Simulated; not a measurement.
# What ωB97X and PBE0 cost for C3H3FS

C3H3FS has 8 atoms, and is taken here with a charge of −1 and with spin multiplicity 2. A run at the PBE0-D4/aug-cc-pVTZ level (303 basis functions) needed 7.1 min, on 2 threads of an Arm Neoverse V1.

Neighbour distances: C–S 1.72 to 1.83 Å, C–F 1.34 Å, C–C 1.31 to 1.45 Å, C–H 1.08 to 1.09 Å. Single points with forces, computed with an electronic-structure code. Settings: unrestricted. Each one ran with 2 threads of an Arm Neoverse V1.
- PBE0-D4 (aug-cc-pVTZ, 303 functions): 7.1 min; energy −613.80751 hartree
- ωB97X (def2-mTZVPP, 123 functions): 20 s; energy −614.04813 hartree

No ratio is drawn from the two times, since the runs differ in settings.

The PBE0-D4/aug-cc-pVTZ run was launched with `dft run in.yaml --threads 2 --pin off --events-out ev --progress --plain --max-ram 4352MiB`.

Times are wall-clock times, each measured once on a shared host, where other jobs can slow it. The times of the program are those of a development build of December 2026. Unless noted, its times include a search for a lower state from other starts. The results hold for the settings shown, and need not be converged.
